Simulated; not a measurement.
# How long does CCSD(T) take for C8H12N4?

C8H12N4 (SMILES CC(C)(C#N)N=NC(C)(C)C#N) has 24 atoms, and is taken here as neutral and with spin multiplicity 1. A run at the CCSD(T)/def2-TZVPP level (540 basis functions) needed 62 s, on one NVIDIA H100 GPU and 4 threads of an AMD EPYC 7R13 (Zen 3). Every run below took under five minutes.

Neighbour distances: N–N 1.22 Å, C–N 1.15 to 1.49 Å, C–C 1.47 to 1.53 Å, C–H 1.09 Å. Single points, computed with an electronic-structure code. Each one ran with one NVIDIA H100 GPU and 4 threads of an AMD EPYC 7R13 (Zen 3).

| Method | Basis | Energy (hartree) | Correlation energy (hartree) | HOMO–LUMO gap (eV) | Wall time | Notes |
| --- | --- | --- | --- | --- | --- | --- |
| LDA | def2-TZVPP (540 functions) | −526.53887 | – | 2.88 | 2.3 s |  |
| BLYP-D4 | def2-TZVPP (540 functions) | −531.05627 | – | 3.02 | 2.8 s |  |
| B97M-V | def2-TZVPP (540 functions) | −531.18734 | – | 3.71 | 2.9 s |  |
| r²SCAN-D4 | def2-TZVPP (540 functions) | −530.90293 | – | 3.39 | 2.9 s | also forces |
| BHLYP-D4 | def2-TZVPP (540 functions) | −530.90337 | – | 8.39 | 2.7 s |  |
| HSE06-D4 | def2-TZVPP (540 functions) | −530.55946 | – | 4.83 | 2.9 s |  |
| PBE0-D4 | def2-TZVPP (540 functions) | −530.59015 | – | 5.63 | 2.3 s |  |
| PBE-QIDH | def2-TZVPP (540 functions) | −530.49469 | – | – | 4.0 s | 12 frozen orbitals |
| MP2 | def2-QZVPP (1044 functions) | −530.11704 | −2.23289 | – | 12 s | 12 frozen orbitals |
| RPA@PBE | def2-TZVPP (540 functions) | −531.07079 | −3.32885 | – | 5.5 s | 12 frozen orbitals |
| CCSD(T) | def2-TZVPP (540 functions) | −530.11684 | −2.25518 | – | 62 s | 12 frozen orbitals |

No ratio to LDA/def2-TZVPP is drawn for the higher levels, because of different settings or a GPU on a shared host.

The CCSD(T)/def2-TZVPP run was launched with `dft run in.yaml --threads 4 --pin off --events-out ev --progress --plain --max-ram 66560MiB --backend cuda --devices 0, --max-vram 37GiB`.

Each time is the wall time of a single run on a host shared with other jobs, which makes it rough. Other jobs may have used the GPU too. The times of the program are those of a development build of December 2026. Unless noted, its times include a search for a lower state from other starts. The results hold for the settings shown, and need not be converged.
